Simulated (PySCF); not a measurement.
# How long does B3LYP take for C2H8AlFS?

C2H8AlFS (SMILES C[S+](C)[AlH2-][F]) has 13 atoms, and is taken here as neutral and with spin multiplicity 1. An NMR calculation at the B3LYP/pcSseg-1 level (139 basis functions) finished in 11 s in PySCF, on 1 thread of an Arm Neoverse V2. Every run below took under a minute.

Neighbour distances include: Al–S 2.47 Å, C–S 1.81 Å, Al–F 1.70 Å, Al–H 1.59 Å. NMR calculations, computed with PySCF 2.14.0 (with in-house routines). Settings: pcSseg-1 (139 functions); density fitting. Hardware for each run: 1 thread of an Arm Neoverse V2.
- OPBE: 15 s; mean C shielding 164.0 ppm, mean H shielding 28.43 ppm, HOMO–LUMO gap 5.68 eV
- PBE: 15 s; mean C shielding 158.0 ppm, mean H shielding 28.37 ppm, HOMO–LUMO gap 5.64 eV
- B3LYP: 11 s; mean C shielding 157.4 ppm, mean H shielding 28.61 ppm, HOMO–LUMO gap 7.54 eV
- PBE0: 11 s; mean C shielding 163.5 ppm, mean H shielding 28.48 ppm, HOMO–LUMO gap 7.97 eV
- mPW1PW91: 11 s; mean C shielding 162.5 ppm, mean H shielding 28.53 ppm, HOMO–LUMO gap 8.01 eV

On like hardware and at like settings, PBE0 took about 0.73 times as long as PBE. A ratio under one can come from fewer iterations or a quieter host.

Times are wall-clock times, each measured once on a shared host, where other jobs can slow it. The results hold for the settings shown, and need not be converged.
